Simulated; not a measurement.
# C4H11BSi at 3 levels of theory: results, times and hardware

C4H11BSi (SMILES BC(C=C)[SiH2]C) has 17 atoms, and is taken here as neutral and with spin multiplicity 1. A run at the CCSD(T)/def2-SVP level (143 basis functions) needed 12 s, on 2 threads of an Intel Xeon 6975P-C (Granite Rapids). Every run below took under a minute.

Neighbour distances include: Si–C 1.88 to 1.95 Å, C–C 1.34 to 1.50 Å, B–C 1.54 Å, Si–H 1.49 Å. Single points, run with an electronic-structure code. Hardware for each run: 2 threads of an Intel Xeon 6975P-C (Granite Rapids).

| Method | Basis | Energy (hartree) | Correlation energy (hartree) | Wall time | Notes |
| --- | --- | --- | --- | --- | --- |
| MP2 | def2-TZVPP (351 functions) | −472.45094 | −0.90726 | 8.7 s | 10 frozen orbitals |
| CCSD(T) | def2-SVP (143 functions) | −472.09282 | −0.85052 | 12 s | 10 frozen orbitals |

No ratio is drawn from the two times, since the runs differ in settings.

Another geometry was used too. Neighbour distances include: Si–C 1.90 to 1.94 Å, C–C 1.32 to 1.49 Å, B–C 1.54 Å, Si–H 1.47 Å. Single point, computed with an electronic-structure code. Settings: def2-SVP (143 functions); no search from other starts. r²SCAN-D4 took 1.4 s on 2 threads of an Intel Xeon 6975P-C (Granite Rapids). Result: energy −472.97715 hartree, HOMO–LUMO gap 4.23 eV.

The CCSD(T)/def2-SVP run was launched with `dft run input.yaml --threads 2 --pin off --max-ram 5220MiB --events-out events.jsonl --progress --plain --runs-dir runs`.

Each time is the wall time of a single run on a shared host, where other jobs can slow it. The times of the program are those of a development build of December 2026. Unless noted, its times include a search for a lower state from other starts. The results hold for the settings shown, and need not be converged.
